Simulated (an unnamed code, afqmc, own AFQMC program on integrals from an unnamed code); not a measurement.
# What PBE and CCSDT(Q) cost for Al2H

Al2H has 3 atoms, and is taken here with a charge of +1 and with spin multiplicity 5, which need not be its ground state. A run at the CCSDT(Q)/cc-pVTZ level (82 basis functions) needed 74 s in the unnamed code, on 1 thread of an Arm Neoverse V1.

Neighbour distances: Al–Al 2.36 Å, Al–H 1.58 Å. Single points, run with the unnamed code.

| Method | Basis | Energy (hartree) | Correlation energy (hartree) | Wall time | Hardware | Notes |
| --- | --- | --- | --- | --- | --- | --- |
| PBE | cc-pVTZ (82 functions) | −484.70505 | – | 2.0 s | 1 thread, Arm Neoverse V1 | unrestricted |
| B97M-V | cc-pVTZ (82 functions) | −484.85581 | – | 17 s | 1 thread, Arm Neoverse V1 | unrestricted |
| r²SCAN | cc-pVTZ (82 functions) | −484.93311 | – | 6.0 s | 1 thread, Arm Neoverse V1 | unrestricted; also forces |
| HF | cc-pVTZ (82 functions) | −484.01563 | – | 1.3 s | 1 thread, Arm Neoverse V1 | unrestricted |
| B3LYP | cc-pVTZ (82 functions) | −485.00627 | – | 2.4 s | 1 thread, Arm Neoverse V1 | unrestricted |
| r²SCAN0 | cc-pVTZ (82 functions) | −484.92112 | – | 6.0 s | 1 thread, Arm Neoverse V1 | unrestricted |
| ωB97M-V | cc-pVTZ (82 functions) | −484.91904 | – | 12 s | 1 thread, Arm Neoverse V1 | unrestricted; also forces |
| B2PLYP | cc-pVTZ (82 functions) | −484.73054 | – | 4.0 s | 1 thread, Arm Neoverse V1 | 10 frozen orbitals; unrestricted |
| MP2 | def2-mTZVP (47 functions) | −484.16191 | −0.18596 | 0.54 s | 1 thread, Arm Neoverse V1 | no frozen orbitals; unrestricted; density fitting; also forces |
| RPA@PBE | cc-pVTZ (82 functions) | −484.18871 | −0.20919 | 2.4 s | 1 thread, Arm Neoverse V1 | 10 frozen orbitals; unrestricted |
| FIC-NEVPT4(SD)(6,8) | 6-31G (28 functions) | −483.97151 | – | 1.3 s | 1 thread, Arm Neoverse V1 | frozen core; restricted open-shell |
| CCSD(T) | cc-pVTZ (82 functions) | −484.09961 | −0.08396 | 12 s | 1 thread, Arm Neoverse V1 | 10 frozen orbitals; unrestricted; also forces |
| CCSD(T) | def2-TZVPP (98 functions) | −484.09114 | −0.08353 | 8.0 s | 1 × NVIDIA H100 + 2 threads, AMD EPYC 7R13 (Zen 3) | 10 frozen orbitals; unrestricted |
| CCSD(T) | def2-QZVPP (170 functions) | −484.10954 | −0.08690 | 9.0 s | 4 threads, Arm Neoverse V1 | 10 frozen orbitals; unrestricted |
| CCSDT(Q) | cc-pVTZ (82 functions) | −484.10153 | −0.08589 | 74 s | 1 thread, Arm Neoverse V1 | 10 frozen orbitals; unrestricted |
| CCSDTQ | 6-31G (28 functions) | −483.97257 | −0.05671 | 9.5 s | 1 thread, Arm Neoverse V1 | 10 frozen orbitals; unrestricted |
| full CI | 6-31G (28 functions) | −483.97253 | – | 2.0 s | 1 thread, Arm Neoverse V1 | 10 frozen orbitals; restricted open-shell |

No ratio to PBE/cc-pVTZ is drawn for the higher levels, because of different hardware or settings or searches for a lower state. CCSDT(Q)/cc-pVTZ lies 1.92 millihartree below CCSD(T)/cc-pVTZ. The T1 diagnostic reaches 0.078, so coupled cluster is less dependable here than usual.

The geometry is the same as above. Single point, computed with afqmc (an in-house AFQMC program). Settings: 6-31G (28 functions); unrestricted; 6 correlated electrons; integrals made beforehand; AFQMC/CISD (phaseless, with the CISD trial state; statistical error 0.14 millihartree). Result: energy −483.97121 hartree.

The CCSDT(Q)/cc-pVTZ run was launched with `dft run in.yaml --threads 1 --pin off --events-out ev --progress --plain --max-ram 2393MiB`.

Times are wall-clock times, each measured once on a host shared with other jobs, which makes it rough. Other jobs may have used the GPU too. The times of the unnamed code are those of a development build of December 2026. Unless noted, its times include a search for a lower state from other starts. Results belong to these settings; their convergence is not shown here.
